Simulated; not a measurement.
# The cost of calculations on CdSe

The system is a crystal of composition CdSe. A run at the r²SCAN level (2 atoms, 12×12×12 k mesh) needed 33 s, on 1 thread of an Arm Neoverse V2, building on an earlier run. Every run below took under five minutes.

Cell: 2 atoms, space group F-43m, edges of 4.380 Å, angles of 120°, 120° and 90.1°, 29.72 Å³ per atom. Single points, run with an electronic-structure code. Settings: a 12×12×12 k mesh; no spin polarisation. Each run used 1 thread of an Arm Neoverse V2.

| Method | Basis | Gap (eV) | Pressure (GPa) | Wall time | Notes |
| --- | --- | --- | --- | --- | --- |
| LDA | PAW, 420 eV | 0.22 | −4.3 | 69 s | also forces, stress, bands on a path, DOS, Bader charges, populations and fields on a grid |
| PBE | PAW, 420 eV | 0.49 | – | 13 s | started from an earlier run; also analysis of states |
| r²SCAN | PAW, 500 eV | 0.97 | – | 33 s | started from an earlier run; also analysis of states |

No ratio to PBE is drawn for r²SCAN, since the runs differ in settings.

The r²SCAN run was launched with `dft run input.yaml --threads 1 --pin off --max-ram 2560MiB --backend cpu --events-out ev --progress --plain --runs-dir out`.

Each time is the wall time of a single run on a host shared with other jobs, which makes it rough. The program was a development build of December 2026, and later builds may differ in speed. Gaps are read on the k mesh, which can miss the band edges. Results belong to these settings; their convergence is not shown here.
